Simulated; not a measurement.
# Sn2Cl2 at 3 levels of theory: results, times and hardware

The system is a slab of composition Sn2Cl2. A relaxation of the atoms and part of the cell at the r²SCAN level (4 atoms, 6×6×1 k mesh) took 64 s, on 4 threads of an Arm Neoverse V1. Every run below took under five minutes.

Starting cell: 4 atoms, edges of 4.947, 4.947 and 34.861 Å, angles of 90°, 90° and 120°. Relaxations of the atoms and part of the cell, run with an electronic-structure code. Settings: a 6×6×1 k mesh; no spin polarisation. Each one ran with 4 threads of an Arm Neoverse V1.

| Method | Basis | Gap (eV) | Wall time | Notes |
| --- | --- | --- | --- | --- |
| LDA | PAW, 420 eV | none | 19 s |  |
| PBEsol | PAW, 420 eV | none | 18 s |  |
| r²SCAN | PAW, 500 eV | none | 64 s | also fields on a grid |

No ratio to LDA is drawn for r²SCAN, since the runs differ in settings.

The r²SCAN run was launched with `dft run input.yaml --threads 4 --pin off --max-ram 5529MiB --backend cpu --events-out ev --progress --plain --runs-dir out`.

Times are wall-clock times, each measured once on a shared host, where other jobs can slow it. The times of the program are those of a development build of December 2026. Results belong to these settings; their convergence is not shown here.
